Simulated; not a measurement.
W32HS64: results and run times by method

The system is a supercell of composition W32HS64 with a charge of +1 per cell. A run at the HSE06 level (97 atoms, 1×1×1 shifted k mesh) took 40 s, on one NVIDIA H100 GPU and 4 threads of an AMD EPYC 7R13 (Zen 3), building on an earlier run. Every run below took under a minute.

Cell: 97 atoms, edges of 12.508, 12.508 and 12.165 Å, angles of 90°, 90° and 120°, 16.99 Å³ per atom. Single points with forces, run with an electronic-structure code. Settings: no spin polarisation. Hardware for each run: one NVIDIA H100 GPU and 4 threads of an AMD EPYC 7R13 (Zen 3).

Method  Basis                         k mesh         Gap (eV)  Largest force (eV/Å)  Wall time  Notes
PBE     PAW (an earlier set), 420 eV  2×2×2 shifted  1.16      0.038                 16 s       started from an earlier run; also populations and analysis of states
r²SCAN  PAW (an earlier set), 500 eV  1×1×1 shifted  1.52      0.319                 6.0 s
HSE06   PAW (an earlier set), 420 eV  1×1×1 shifted  1.97      0.521                 40 s       started from an earlier run; also populations and analysis of states

No ratio to PBE is drawn for r²SCAN or HSE06, since the runs differ in settings.

Times are wall-clock times, each measured once on a shared host, where other jobs can slow it. Other jobs may have used the GPU too. The times of the program are those of a development build of December 2026. Gaps lie between the cell's highest filled and lowest empty level on the k mesh. The results hold for the settings shown, and need not be converged.
